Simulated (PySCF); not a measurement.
# The cost of calculations on SiH4O2F4

SiH4O2F4 has 11 atoms, and is taken here as neutral and with spin multiplicity 1. A run at the CCSD(T)/6-31G* level (110 basis functions) needed 4.0 min in PySCF, on 1 thread of an Intel Xeon at 2.5 GHz (Skylake/Cascade Lake). Every run below took under ten minutes.

Neighbour distances: Si–F 1.62 to 1.63 Å, Si–O 2.17 to 2.18 Å, O–H 0.96 Å. Single points, computed with PySCF 2.14.0. Each one ran with 1 thread of an Intel Xeon at 2.5 GHz (Skylake/Cascade Lake).
- r²SCAN (6-311+G**, 186 functions; also forces): 5.8 min; energy −841.91670 hartree, HOMO–LUMO gap 8.48 eV, dipole 3.48 D
- HF (def2-SVP, 122 functions; also forces): 39 s; energy −838.46708 hartree, HOMO–LUMO gap 19.65 eV, dipole 3.51 D
- B3LYP (6-31G*, 117 functions; Cartesian functions; also forces): 2.0 min; energy −841.94438 hartree, HOMO–LUMO gap 10.30 eV, dipole 3.24 D
- PBE0 (def2-SVP, 122 functions; also forces): 1.9 min; energy −840.79307 hartree, HOMO–LUMO gap 10.97 eV, dipole 3.49 D
- B2PLYP (6-311G**, 158 functions; 11 frozen orbitals): 1.7 min; energy −841.64136 hartree
- CCSD(T) (6-31G*, 110 functions; 11 frozen orbitals): 4.0 min; energy −840.15074 hartree, correlation energy −1.18759 hartree

With matching settings and hardware, PBE0/def2-SVP took about 3.0 times as long as HF/def2-SVP. No ratio to HF/def2-SVP is drawn for B3LYP/6-31G*, B2PLYP/6-311G** or CCSD(T)/6-31G*, since the runs differ in settings.

The CCSD(T)/6-31G* run was launched with `OMP_NUM_THREADS=1 python job.py`.

Times are wall-clock times, each measured once on a host shared with other jobs, which makes it rough. The results hold for the settings shown, and need not be converged.
